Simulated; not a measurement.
# CH7FOSi at 12 levels of theory: results, times and hardware

CH7FOSi has 11 atoms, and is taken here as neutral and with spin multiplicity 1. A run at the CCSD(T)/def2-TZVPP level (233 basis functions) finished in 69 s, on 4 threads of an Arm Neoverse V2. Every run below took under five minutes.

Neighbour distances include: Si–O 1.67 Å, Si–C 1.85 Å, Si–H 1.49 Å, F–H 0.94 Å. No bond of normal length joins CH6OSi and HF, which come within 1.66 Å. The geometry need not be a minimum. Single points, run with an electronic-structure code. Each one ran with 4 threads of an Arm Neoverse V2.

| Method | Basis | Energy (hartree) | Correlation energy (hartree) | HOMO–LUMO gap (eV) | Wall time | Notes |
| --- | --- | --- | --- | --- | --- | --- |
| LDA | def2-TZVPP (233 functions) | −504.29250 | – | – | 0.80 s |  |
| PBE-D4 | def2-TZVPP (233 functions) | −506.66184 | – | – | 1.2 s |  |
| B97M-V | def2-TZVPP (233 functions) | −506.91358 | – | – | 5.5 s |  |
| r²SCAN-D4 | def2-TZVPP (233 functions) | −506.91801 | – | – | 2.4 s |  |
| HF | STO-3G (31 functions) | −498.94865 | – | – | 0.10 s |  |
| B3LYP-D4 | def2-TZVPP (233 functions) | −507.09157 | – | – | 1.5 s |  |
| PBE0-D4 | def2-TZVPP (233 functions) | −506.70213 | – | 9.03 | 1.6 s |  |
| ωB97M-V | def2-TZVPP (233 functions) | −506.94340 | – | – | 4.7 s |  |
| PBE-QIDH | def2-TZVPP (233 functions) | −506.59131 | – | – | 2.9 s | 8 frozen orbitals |
| MP2 | def2-QZVPP (451 functions) | −506.26507 | −0.89370 | – | 12 s | 8 frozen orbitals |
| RPA@PBE | def2-TZVPP (233 functions) | −506.64344 | −1.33988 | – | 3.0 s | 8 frozen orbitals |
| CCSD(T) | def2-TZVPP (233 functions) | −506.24034 | −0.88869 | – | 69 s | 8 frozen orbitals |

At the same numerical settings on the same kind of machine, PBE-QIDH/def2-TZVPP took about 2.4 times as long as PBE-D4/def2-TZVPP, RPA@PBE/def2-TZVPP about 2.5 times and CCSD(T)/def2-TZVPP about 58 times. No ratio to PBE-D4/def2-TZVPP is drawn for MP2/def2-QZVPP, since the runs differ in settings.

The CCSD(T)/def2-TZVPP run was launched with `dft run in.yaml --threads 4 --pin off --events-out ev --progress --plain --max-ram 9574MiB`.

Times are wall-clock times, each measured once on a shared host, where other jobs can slow it. The program was a development build of December 2026, and later builds may differ in speed. Unless noted, its times include a search for a lower state from other starts. The results hold for the settings shown, and need not be converged.
